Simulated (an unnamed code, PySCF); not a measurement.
# What CAM-B3LYP cost for C2H6SSi

C2H6SSi (SMILES [CH2][CH+][SiH2]S) has 10 atoms, and is taken here with a charge of +1 and with spin multiplicity 2. A run at the CAM-B3LYP-D3(BJ)/pcseg-2 level (212 basis functions) took 3.0 min in the unnamed code, on 2 threads of an Arm Neoverse V1.

Neighbour distances include: Si–S 2.21 Å, Si–C 1.93 Å, C–C 1.31 Å, S–H 1.34 Å. Single point, run with PySCF 2.14.0 (with in-house routines). Settings: def2-TZVP (172 functions); unrestricted; density fitting; M06-2X. Result: energy −767.13230 hartree.

Another geometry was used too. Neighbour distances include: Si–S 2.40 Å, Si–C 2.08 Å, C–C 1.49 Å, S–H 1.51 Å. The geometry need not be a minimum. Single point with forces, computed with the unnamed code. Settings: pcseg-2 (212 functions); unrestricted. CAM-B3LYP-D3(BJ) took 3.0 min on 2 threads of an Arm Neoverse V1. Result: energy −767.10003 hartree.

The CAM-B3LYP-D3(BJ)/pcseg-2 run was launched with `dft run in.yaml --threads 2 --pin off --events-out ev --progress --plain --max-ram 4352MiB`.

Each time is the wall time of a single run on a host shared with other jobs, which makes it rough. The times of the unnamed code are those of a development build of December 2026. Unless noted, its times include a search for a lower state from other starts. The results hold for the settings shown, and need not be converged.
